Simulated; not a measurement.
# How long does CCSD(T) take for C6H7NS?

C6H7NS (SMILES C=Cc1ccc(N)s1) has 15 atoms, and is taken here as neutral and with spin multiplicity 1. A run at the CCSD(T)/def2-SVP level (151 basis functions) needed 40 s, on 4 threads of an Arm Neoverse V1. Every run below took under a minute.

Neighbour distances include: C–S 1.75 to 1.77 Å, C–N 1.38 Å, C–C 1.35 to 1.45 Å, N–H 1.01 Å. Single points, computed with an electronic-structure code. Each one ran with 4 threads of an Arm Neoverse V1.
- MP2 (def2-TZVPP, 357 functions; 12 frozen orbitals): 14 s; energy −684.68097 hartree, correlation energy −1.34072 hartree
- CCSD(T) (def2-SVP, 151 functions; 12 frozen orbitals): 40 s; energy −684.07402 hartree, correlation energy −1.19165 hartree

No cost ratio is given, since the runs differ in settings.

Another geometry was used too. Neighbour distances include: C–S 1.74 to 1.75 Å, C–N 1.38 Å, C–C 1.33 to 1.43 Å, N–H 1.01 Å. Single point, computed with an electronic-structure code. Settings: def2-SVP (151 functions); no search from other starts. r²SCAN-D4 took 2.5 s on 4 threads of an Arm Neoverse V1. Result: energy −685.23925 hartree.

The CCSD(T)/def2-SVP run was launched with `dft run input.yaml --threads 4 --pin off --max-ram 7830MiB --events-out events.jsonl --progress --plain --runs-dir runs`.

Times are wall-clock times, each measured once on a host shared with other jobs, which makes it rough. The program was a development build of December 2026, and later builds may differ in speed. Unless noted, its times include a search for a lower state from other starts. The results hold for the settings shown, and need not be converged.
